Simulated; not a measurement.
# Timings for SbTe2: PBE, CCSD(T) and more

SbTe2 has 3 atoms, and is taken here with a charge of +1 and with spin multiplicity 1. A run at the CCSD(T)/def2-TZVPP level (150 basis functions) needed 13 s, on 4 threads of an Intel Xeon Platinum 8488C (Sapphire Rapids), building on an earlier run. Every run below took under a minute.

Neighbour distances: Te–Te 2.87 Å, Sb–Te 2.66 Å. Single points, run with an electronic-structure code. Settings: no search from other starts. Each one ran with 4 threads of an Intel Xeon Platinum 8488C (Sapphire Rapids).

| Method | Basis | Energy (hartree) | Correlation energy (hartree) | HOMO–LUMO gap (eV) | Wall time | Notes |
| --- | --- | --- | --- | --- | --- | --- |
| PBE-D4 | def2-TZVP (150 functions) | −776.11331 | – | 0.60 | 0.95 s | core potential; started from an earlier run; also forces |
| B97M-V | def2-TZVP (150 functions) | −776.08309 | – | 0.81 | 2.7 s | core potential; started from an earlier run |
| r²SCAN-D4 | def2-TZVP (150 functions) | −776.41465 | – | 0.73 | 1.5 s | core potential; started from an earlier run |
| HF | STO-3G (81 functions) | −19345.51820 | – | 6.66 | 0.60 s |  |
| B3LYP-D4 | def2-TZVP (150 functions) | −776.37384 | – | 1.66 | 1.3 s | core potential; started from an earlier run |
| HSE06-D4 | def2-TZVP (150 functions) | −776.13941 | – | 1.26 | 1.4 s | core potential; started from an earlier run |
| PBE0-D4 | def2-TZVP (150 functions) | −776.14328 | – | 1.99 | 1.3 s | core potential; started from an earlier run |
| MP2 | def2-TZVP (150 functions) | −774.31551 | −1.24176 | – | 2.0 s | 12 frozen orbitals; core potential; started from an earlier run |
| RPA@PBE | def2-TZVP (150 functions) | −774.60236 | −1.57536 | – | 2.7 s | 12 frozen orbitals; core potential; started from an earlier run |
| CCSD(T) | def2-TZVPP (150 functions) | −774.28484 | −1.21109 | – | 13 s | 12 frozen orbitals; core potential; started from an earlier run |

No ratio to PBE-D4/def2-TZVP is drawn for the higher levels, since the runs differ in settings.

The CCSD(T)/def2-TZVPP run was launched with `dft run in.yaml --threads 4 --pin off --events-out ev --progress --plain --max-ram 3916MiB`.

Times are wall-clock times, each measured once on a shared host, where other jobs can slow it. The program was a development build of December 2026, and later builds may differ in speed. Results belong to these settings; their convergence is not shown here.
